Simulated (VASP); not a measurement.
# What PBE and r²SCAN cost for NaTaO2

The system is a crystal of composition NaTaO2. A run at the r²SCAN level (4 atoms, 16×16×16 k mesh) finished in 33 min in VASP, with 1 MPI rank on an AMD EPYC (Zen 5).

Cell: 4 atoms, space group I4/mmm, edges of 4.832 Å, angles of 129.4°, 129.4° and 74.3°, 16.40 Å³ per atom. Single points with forces and stress, computed with VASP 6.6.1. Settings: plane waves to 520 eV with PAW (Na_pv, O, Ta_pv); a 16×16×16 k mesh; no spin polarisation.

| Method | Gap (eV) | Pressure (GPa) | Wall time | Hardware |
| --- | --- | --- | --- | --- |
| PBE | none | 0.5 | 4.3 min | 1 MPI rank, Intel Xeon 6975P-C (Granite Rapids) |
| r²SCAN | none | −2.3 | 33 min | 1 MPI rank, AMD EPYC (Zen 5) |

No ratio is drawn from the two times, since the runs differ in hardware and settings. The time of r²SCAN includes a first step with PBE, which took 6.2 min.

Each step of the r²SCAN run was launched with `mpirun -np 1 vasp_std > vasp.out`.

Times are wall-clock times, each measured once on a shared host, where other jobs can slow it. The results hold for the settings shown, and need not be converged.
